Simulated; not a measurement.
# Sn13H18O: results and run times by method

Sn13H18O has 32 atoms, and is taken here with a charge of −1 and with spin multiplicity 2. A run at the PBE0-D4/def2-TZVP level (789 basis functions) needed 25 s, on one NVIDIA H100 GPU and 2 threads of an AMD EPYC 7R13 (Zen 3). Every run below took under a minute.

Neighbour distances: Sn–Sn 2.72 to 3.25 Å, Sn–O 1.96 to 2.05 Å, Sn–H 1.72 to 2.00 Å. Single points, computed with an electronic-structure code. Settings: def2-TZVP (789 functions); unrestricted; no search from other starts; density fitting; core potential. Hardware for each run: one NVIDIA H100 GPU and 2 threads of an AMD EPYC 7R13 (Zen 3).
- LDA (started from an earlier run): 22 s; energy −2867.31628 hartree
- PBE-D4 (started from an earlier run): 25 s; energy −2872.21395 hartree
- PBE0-D4: 25 s; energy −2872.32556 hartree

No ratio to PBE-D4 is drawn for PBE0-D4, since the runs differ in settings.

The PBE0-D4 run was launched with `dft run in.yaml --threads 2 --pin off --events-out ev --progress --plain --max-ram 32768MiB --backend cuda --devices 0, --max-vram 18GiB`.

Each time is the wall time of a single run on a host shared with other jobs, which makes it rough. Other jobs may have used the GPU too. The program was a development build of December 2026, and later builds may differ in speed. The results hold for the settings shown, and need not be converged.
